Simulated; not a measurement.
HfSe2 at 8 levels of theory: results, times and hardware

HfSe2 has 3 atoms, and is taken here with a charge of +1 and with spin multiplicity 4, which need not be its ground state. A run at the CCSD(T)/def2-TZVP level (136 basis functions) took 45 s, on 4 threads of an Arm Neoverse V2, building on an earlier run.

Neighbour distances: Hf–Se 2.44 Å, Se–Se 2.96 Å. Single points, computed with an electronic-structure code. Settings: def2-TZVP (136 functions); unrestricted; no search from other starts; core potential; started from an earlier run. Each one ran with 4 threads of an Arm Neoverse V2.

Method     Energy (hartree)  Correlation energy (hartree)  Wall time  Notes
PBE-D4     −4850.16058       –                             3.0 s
r²SCAN-D4  −4850.84770       –                             9.5 s
HF         −4846.92664       –                             3.2 s
B3LYP-D4   −4850.93335       –                             4.9 s
PBE0-D4    −4850.26617       –                             5.5 s
ωB97X-V    −4850.34576       –                             22 s
RPA@PBE    −4847.98990       −1.13735                      4.7 s      18 frozen orbitals
CCSD(T)    −4847.70820       −0.78156                      45 s       18 frozen orbitals

No ratio to PBE-D4 is drawn for the higher levels, because of different settings or a start from an earlier run.

The CCSD(T) run was launched with:
    dft run in.yaml --threads 4 --pin off --events-out ev --progress --plain --max-ram 3916MiB

Times are wall-clock times, each measured once on a shared host, where other jobs can slow it. The program was a development build of December 2026, and later builds may differ in speed. The results hold for the settings shown, and need not be converged.
